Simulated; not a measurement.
# How long does r²SCAN take for Si2NH6?

Si2NH6 has 9 atoms, and is taken here with a charge of −1 and with spin multiplicity 1. A run at the r²SCAN-D4/def2-SVPD level (116 basis functions) finished in 2.5 s, on 2 threads of an Intel Xeon Platinum 8259CL (Cascade Lake). Every run below took under ten seconds.

Neighbour distances: Si–N 1.59 to 1.80 Å, Si–H 1.48 to 1.62 Å. Single points, computed with an electronic-structure code. Each run used 2 threads of an Intel Xeon Platinum 8259CL (Cascade Lake).
- r²SCAN-D4 (def2-SVPD, 116 functions; no search from other starts): 2.5 s; energy −636.97538 hartree, HOMO–LUMO gap 1.20 eV
- HF (STO-3G, 29 functions): 0.22 s; energy −628.08473 hartree

No cost ratio is given, since the runs differ in settings. The highest filled level lies above zero in at least one run, where the extra charge is then held only by the finite basis.

The r²SCAN-D4/def2-SVPD run was launched with `dft run input.yaml --threads 2 --pin off --max-ram 4350MiB --events-out events.jsonl --progress --plain --runs-dir runs`.

Times are wall-clock times, each measured once on a shared host, where other jobs can slow it. The program was a development build of December 2026, and later builds may differ in speed. Unless noted, its times include a search for a lower state from other starts. Results belong to these settings; their convergence is not shown here.
